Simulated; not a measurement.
# The cost of calculations on CH6ClNOSi

CH6ClNOSi (SMILES N[SiH2]C(O)Cl) has 11 atoms, and is taken here as neutral and with spin multiplicity 1. A run at the CCSD(T)/def2-TZVPP level (261 basis functions) needed 3.2 min, on 4 threads of an Arm Neoverse V2. Every run below took under five minutes.

Neighbour distances include: C–Cl 1.85 Å, Si–N 1.73 Å, Si–C 1.90 Å, C–O 1.37 Å. Single points, run with an electronic-structure code. Hardware for each run: 4 threads of an Arm Neoverse V2.

| Method | Basis | Energy (hartree) | Correlation energy (hartree) | HOMO–LUMO gap (eV) | Dipole (D) | Wall time | Notes |
| --- | --- | --- | --- | --- | --- | --- | --- |
| LDA | def2-TZVPP (261 functions) | −917.49619 | – | 5.32 | – | 1.4 s |  |
| revPBE-D4 | def2-TZVPP (261 functions) | −921.33725 | – | 5.44 | – | 2.4 s |  |
| B97M-V | def2-TZVPP (261 functions) | −921.28225 | – | 6.01 | – | 11 s |  |
| r²SCAN-D4 | def2-TZVPP (261 functions) | −921.36480 | – | 6.04 | 2.96 | 6.0 s | also forces |
| HSE06-D4 | def2-TZVPP (261 functions) | −921.02882 | – | 6.87 | – | 4.0 s |  |
| PBE0-D4 | def2-TZVPP (261 functions) | −921.05223 | – | 7.64 | – | 3.7 s |  |
| r²SCAN0-D4 | def2-TZVPP (261 functions) | −921.33449 | – | 8.09 | – | 6.5 s |  |
| PBE-QIDH | def2-TZVPP (261 functions) | −920.85355 | – | – | – | 6.5 s | 13 frozen orbitals |
| MP2 | def2-QZVPP (491 functions) | −920.27447 | −1.01856 | – | – | 26 s | 13 frozen orbitals |
| RPA@PBE | def2-TZVPP (261 functions) | −920.70138 | −1.54048 | – | – | 6.5 s | 13 frozen orbitals |
| CCSD(T) | def2-TZVPP (261 functions) | −920.25495 | −1.02906 | – | – | 3.2 min | 13 frozen orbitals |

With matching settings and hardware, PBE-QIDH/def2-TZVPP took about 4.7 times as long as LDA/def2-TZVPP, RPA@PBE/def2-TZVPP about 4.7 times and CCSD(T)/def2-TZVPP about 140 times. No ratio to LDA/def2-TZVPP is drawn for r²SCAN-D4/def2-TZVPP or MP2/def2-QZVPP, since the runs differ in settings.

The CCSD(T)/def2-TZVPP run was launched with `dft run in.yaml --threads 4 --pin off --events-out ev --progress --plain --max-ram 10444MiB`.

Each time is the wall time of a single run on a shared host, where other jobs can slow it. The program was a development build of December 2026, and later builds may differ in speed. Unless noted, its times include a search for a lower state from other starts. The results hold for the settings shown, and need not be converged.
